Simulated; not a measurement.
Timings for ScIr2In: PBE and r²SCAN

The system is a crystal of composition ScIr2In. A relaxation of cell and atoms at the r²SCAN level (4 atoms, 12×12×12 k mesh) finished in 2.1 min, on 1 thread of an Arm Neoverse V1. Every run below took under five minutes.

Starting cell: 4 atoms, space group Fm-3m, edges of 4.573 Å, angles of 60°, 16.90 Å³ per atom. Relaxations of cell and atoms, run with an electronic-structure code. Settings: a 12×12×12 k mesh; no spin polarisation.

Method  Basis        Relaxed volume (Å³/atom)  Gap (eV)  Wall time  Hardware
PBE     PAW, 420 eV  16.87                     none      34 s       1 thread, Arm Neoverse V2
r²SCAN  PAW, 500 eV  16.51                     none      2.1 min    1 thread, Arm Neoverse V1

No cost ratio is given, since the runs differ in hardware and settings.

The r²SCAN run was launched with:
    dft run input.yaml --threads 1 --pin off --max-ram 2560MiB --backend cpu --events-out ev --progress --plain --runs-dir out

Times are wall-clock times, each measured once on a host shared with other jobs, which makes it rough. The times of the program are those of a development build of December 2026. Results belong to these settings; their convergence is not shown here.
